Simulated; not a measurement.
# C5H7ClOSi at 3 levels of theory: results, times and hardware

C5H7ClOSi (SMILES C=CO[SiH](Cl)C#CC) has 15 atoms, and is taken here as neutral and with spin multiplicity 1. A run at the CCSD(T)/def2-SVP level (155 basis functions) needed 59 s, on 2 threads of an Intel Xeon at 2.7 GHz. Every run below took under five minutes.

Neighbour distances include: Si–Cl 2.07 Å, Si–O 1.69 Å, Si–C 1.82 Å, C–O 1.36 Å. Single points, computed with an electronic-structure code. Each run used 2 threads of an Intel Xeon at 2.7 GHz.
- MP2 (def2-TZVPP, 368 functions; 16 frozen orbitals): 23 s; energy −1018.20252 hartree, correlation energy −1.33126 hartree
- CCSD(T) (def2-SVP, 155 functions; 16 frozen orbitals): 59 s; energy −1017.46300 hartree, correlation energy −1.16512 hartree

No cost ratio is given, since the runs differ in settings.

Another geometry was used too. Neighbour distances include: Si–Cl 2.01 Å, Si–O 1.63 Å, Si–C 1.85 Å, C–O 1.34 Å. Single point, computed with an electronic-structure code. Settings: def2-SVP (155 functions); no search from other starts. r²SCAN-D4 took 3.0 s on 2 threads of an Intel Xeon at 2.7 GHz. Result: energy −1019.02659 hartree.

The CCSD(T)/def2-SVP run was launched with `dft run input.yaml --threads 2 --pin off --max-ram 5220MiB --events-out events.jsonl --progress --plain --runs-dir runs`.

Each time is the wall time of a single run on a shared host, where other jobs can slow it. The times of the program are those of a development build of December 2026. Unless noted, its times include a search for a lower state from other starts. The results hold for the settings shown, and need not be converged.
